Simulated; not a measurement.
# Sc3InN at 2 levels of theory: results, times and hardware

The system is a crystal of composition Sc3InN. A run at the r²SCAN level (5 atoms, 8×8×8 k mesh) needed 95 s, on 1 thread of an Intel Xeon Platinum 8259CL (Cascade Lake). Every run below took under five minutes.

Cell: 5 atoms, space group Pm-3m, edges of 4.470 Å, angles of 90°, 17.87 Å³ per atom. Single points with forces, stress, bands on a path, DOS, Bader charges and populations, run with an electronic-structure code. Settings: an 8×8×8 k mesh; no spin polarisation. Hardware for each run: 1 thread of an Intel Xeon Platinum 8259CL (Cascade Lake).

| Method | Basis | Gap (eV) | Pressure (GPa) | Wall time | Notes |
| --- | --- | --- | --- | --- | --- |
| PBE | PAW, 420 eV | none | 0.0 | 76 s |  |
| r²SCAN | PAW, 500 eV | none | −1.2 | 95 s | also fields on a grid |

No ratio is drawn from the two times, since the runs differ in settings.

The r²SCAN run was launched with `dft run input.yaml --threads 1 --pin off --max-ram 2560MiB --backend cpu --events-out ev --progress --plain --runs-dir out`.

Each time is the wall time of a single run on a shared host, where other jobs can slow it. The program was a development build of December 2026, and later builds may differ in speed. Results belong to these settings; their convergence is not shown here.
